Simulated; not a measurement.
# PaCl5: results and run times by method

The system is a crystal of composition PaCl5. A run at the r²SCAN level (12 atoms, 5×5×4 k mesh) finished in 5.3 min, on 1 thread of an Arm Neoverse V2.

Cell: 12 atoms, space group C2/c, edges of 6.934, 6.934 and 8.360 Å, angles of 98.8°, 98.8° and 109.8°, 30.38 Å³ per atom. Single points with forces, stress, populations, fields on a grid and field gradients, run with an electronic-structure code. Settings: a 5×5×4 k mesh. Each run used 1 thread of an Arm Neoverse V2.
- PBE+SOC (plane waves to 420 eV with fully relativistic PAW; noncollinear spin): 15 min; gap 2.11 eV, pressure 1.2 GPa, largest force 0.044 eV/Å
- r²SCAN (plane waves to 500 eV with PAW; no spin polarisation): 5.3 min; gap 2.65 eV, pressure 0.6 GPa, largest force 0.059 eV/Å

No cost ratio is given, since the runs differ in settings.

The r²SCAN run was launched with `dft run input.yaml --threads 1 --pin off --max-ram 3072MiB --backend cpu --events-out ev --progress --plain --runs-dir out`.

Times are wall-clock times, each measured once on a shared host, where other jobs can slow it. The program was a development build of December 2026, and later builds may differ in speed. With spin, its times can include a search for a lower state. Gaps are read on the k mesh, which can miss the band edges. Results belong to these settings; their convergence is not shown here.
